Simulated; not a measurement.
# How long does CCSD(T) take for C5H2ClNS?

C5H2ClNS (SMILES C#Cc1ncc(Cl)s1) has 10 atoms, and is taken here as neutral and with spin multiplicity 1. A run at the CCSD(T)/def2-SVP level (130 basis functions) took 53 s, on 2 threads of an Intel Xeon at 2.5 GHz (Skylake/Cascade Lake).

Neighbour distances include: C–Cl 1.70 Å, C–S 1.72 to 1.75 Å, C–N 1.31 to 1.35 Å, C–C 1.21 to 1.42 Å. Single points, computed with an electronic-structure code. Each run used 2 threads of an Intel Xeon at 2.5 GHz (Skylake/Cascade Lake).

| Method | Basis | Energy (hartree) | Correlation energy (hartree) | Wall time | Notes |
| --- | --- | --- | --- | --- | --- |
| MP2 | def2-TZVPP (298 functions) | −1103.32312 | −1.32495 | 38 s | 16 frozen orbitals |
| CCSD(T) | def2-SVP (130 functions) | −1102.56526 | −1.14520 | 53 s | 16 frozen orbitals |

No ratio is drawn from the two times, since the runs differ in settings.

Another geometry was used too. Neighbour distances include: C–Cl 1.70 Å, C–S 1.73 to 1.77 Å, C–N 1.29 to 1.34 Å, C–C 1.20 to 1.40 Å. Single point, run with an electronic-structure code. Settings: def2-SVP (130 functions); no search from other starts. r²SCAN-D4 took 5.7 s on 2 threads of an Intel Xeon at 2.5 GHz (Skylake/Cascade Lake). Result: energy −1104.14551 hartree, HOMO–LUMO gap 3.65 eV.

The CCSD(T)/def2-SVP run was launched with `dft run input.yaml --threads 2 --pin off --max-ram 5220MiB --events-out events.jsonl --progress --plain --runs-dir runs`.

Each time is the wall time of a single run on a host shared with other jobs, which makes it rough. The program was a development build of December 2026, and later builds may differ in speed. Unless noted, its times include a search for a lower state from other starts. Results belong to these settings; their convergence is not shown here.
